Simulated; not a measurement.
# CH4BGaSi at 3 levels of theory: results, times and hardware

CH4BGaSi has 8 atoms, and is taken here as neutral and with spin multiplicity 1. A run at the CCSD(T)/def2-SVP level (98 basis functions) took 2.1 s, on 2 threads of an AMD EPYC 9R45 (Zen 5). Every run below took under ten seconds.

Neighbour distances include: Ga–Si 2.74 Å, Ga–C 2.13 Å, Si–C 1.90 Å, B–Si 1.94 Å. Single points, run with an electronic-structure code. Hardware for each run: 2 threads of an AMD EPYC 9R45 (Zen 5).

| Method | Basis | Energy (hartree) | Correlation energy (hartree) | HOMO–LUMO gap (eV) | Dipole (D) | Wall time | Notes |
| --- | --- | --- | --- | --- | --- | --- | --- |
| PBE0 | def2-TZVPD (207 functions) | −2279.22403 | – | 5.11 | 1.30 | 2.5 s | also forces |
| MP2 | def2-TZVPP (208 functions) | −2277.62369 | −0.60114 | – | – | 1.7 s | 16 frozen orbitals |
| CCSD(T) | def2-SVP (98 functions) | −2277.17364 | −0.57376 | – | – | 2.1 s | 16 frozen orbitals |

No ratio to PBE0/def2-TZVPD is drawn for MP2/def2-TZVPP or CCSD(T)/def2-SVP, since the runs differ in settings.

The CCSD(T)/def2-SVP run was launched with `dft run input.yaml --threads 2 --pin off --max-ram 4350MiB --events-out events.jsonl --progress --plain --runs-dir runs`.

Each time is the wall time of a single run on a host shared with other jobs, which makes it rough. The times of the program are those of a development build of December 2026. Unless noted, its times include a search for a lower state from other starts. Results belong to these settings; their convergence is not shown here.
